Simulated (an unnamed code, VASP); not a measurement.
How long does r²SCAN take for Zr3Cd2?

The system is a crystal of composition Zr3Cd2. A run at the r²SCAN level (5 atoms, 5×5×7 k mesh) took 61 min in VASP, with 1 MPI rank on an AMD EPYC 7R43 (Zen 3).

Starting cell: 5 atoms, space group Pmmm, edges of 5.300, 6.520 and 7.860 Å, angles of 90°, 54.32 Å³ per atom. Relaxations of cell and atoms, run with the unnamed code. Settings: plane waves to 420 eV with PAW; an 8×6×6 k mesh; no spin polarisation.

Method  Relaxed volume (Å³/atom)  Gap (eV)  Notes
PBE     32.63                     none      also fields on a grid
PBEsol  30.87                     none

Another cell: 5 atoms, space group Pmmm, edges of 7.891, 6.546 and 5.321 Å, angles of 90°, 54.96 Å³ per atom. Single point with forces, stress and fields on a grid, computed with VASP 6.6.1. Settings: plane waves to 550 eV with PAW (Cd, Zr_sv); a 5×5×7 k mesh; no spin polarisation. r²SCAN took 61 min with 1 MPI rank on an AMD EPYC 7R43 (Zen 3). Result: no gap, pressure −3.7 GPa.

The time of r²SCAN includes a first step with PBE, which took 17 min. A busy host probably lengthened the run of r²SCAN.

Each step of the r²SCAN run was launched with:
    mpirun -np 1 vasp_std > vasp.out

Times are wall-clock times, each measured once on a host shared with other jobs, which makes it rough. The unnamed code was a development build of December 2026. The results hold for the settings shown, and need not be converged.
